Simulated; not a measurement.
# Timings for LuAl3Sb4: PBEsol and r²SCAN

The system is a crystal of composition LuAl3Sb4. A relaxation of cell and atoms at the r²SCAN+rVV10 level (8 atoms, 6×6×6 k mesh) took 66 s, on 4 threads of an Arm Neoverse V2.

Starting cell: 8 atoms, space group R-3m, edges of 14.064 Å, angles of 16.4°, 24.07 Å³ per atom. Relaxation of cell and atoms, run with an electronic-structure code. Settings: plane waves to 500 eV with PAW; a 6×6×6 k mesh; no spin polarisation. r²SCAN+rVV10 took 66 s on 4 threads of an Arm Neoverse V2. Result: relaxed volume 24.40 Å³/atom, no gap.

Starting cell: 8 atoms, space group P1, edges of 14.107, 14.070 and 13.975 Å, angles of 16.3°, 16.6° and 16.3°, 24.16 Å³ per atom. Relaxation of cell and atoms, run with an electronic-structure code. Settings: plane waves to 420 eV with PAW; a 6×6×6 k mesh; no spin polarisation. PBEsol took 3.9 min on 4 threads of an Arm Neoverse V2. Result: relaxed volume 24.08 Å³/atom, no gap.

The r²SCAN+rVV10 run was launched with `dft run input.yaml --threads 4 --pin off --max-ram 4608MiB --backend cpu --events-out ev --progress --plain --runs-dir out`.

Times are wall-clock times, each measured once on a host shared with other jobs, which makes it rough. The program was a development build of December 2026, and later builds may differ in speed. Results belong to these settings; their convergence is not shown here.
